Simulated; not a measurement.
# How long does B3LYP take for CH5GaS2?

CH5GaS2 has 9 atoms, and is taken here as neutral and with spin multiplicity 1. A geometry optimisation at the B3LYP-D4/def2-SVP level (107 basis functions) took 70 s, on 2 threads of an Intel Xeon 6975P-C (Granite Rapids). Every run below took under five minutes.

Neighbour distances at the start include: Ga–S 1.94 Å, Ga–C 2.39 Å, S–S 2.22 Å, Ga–H 1.15 Å. Geometry optimisations, run with an electronic-structure code. Settings: def2-SVP (107 functions).
- PBE-D4: 34 s on 4 threads of an Arm Neoverse V1; energy −2761.16614 hartree, dipole 2.05 D
- B3LYP-D4: 70 s on 2 threads of an Intel Xeon 6975P-C (Granite Rapids); energy −2761.95262 hartree, dipole 2.08 D

No ratio is drawn from the two times, since the runs differ in hardware and settings.

The B3LYP-D4 run was launched with `dft run input.yaml --threads 2 --pin off --max-ram 3072MiB --backend cpu --events-out ev --progress --plain --runs-dir out`.

Each time is the wall time of a single run on a host shared with other jobs, which makes it rough. The times of the program are those of a development build of December 2026. Unless noted, its times include a search for a lower state from other starts. The results hold for the settings shown, and need not be converged.
